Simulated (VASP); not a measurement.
# Ga2SnO4: results and run times by method

The system is a crystal of composition Ga2SnO4. A run at the r²SCAN level (14 atoms, 6×6×6 k mesh) finished in 22 min in VASP, with 1 MPI rank on an AMD EPYC (Zen 5).

Cell: 14 atoms, space group Fd-3m, edges of 6.332 Å, angles of 60°, 12.82 Å³ per atom. Single points with forces and stress, computed with VASP 6.6.1. Settings: a 6×6×6 k mesh; no spin polarisation.

| Method | Basis | Gap (eV) | Pressure (GPa) | Largest force (eV/Å) | Wall time | Hardware |
| --- | --- | --- | --- | --- | --- | --- |
| PBE | PAW (Ga_d, O, Sn_d), 520 eV | 1.34 | 0.6 | 0.037 | 2.9 min | 1 MPI rank, Intel Xeon 6975P-C (Granite Rapids) |
| r²SCAN | PAW (Ga_d, O, Sn_d), 660 eV | 1.58 | −5.6 | 0.210 | 22 min | 1 MPI rank, AMD EPYC (Zen 5) |

No ratio is drawn from the two times, since the runs differ in hardware and settings. The time of r²SCAN includes a first step with PBE, which took 5.5 min.

Each step of the r²SCAN run was launched with `mpirun -np 1 vasp_std > vasp.out`.

Each time is the wall time of a single run on a host shared with other jobs, which makes it rough. Gaps are read on the k mesh, which can miss the band edges. The results hold for the settings shown, and need not be converged.
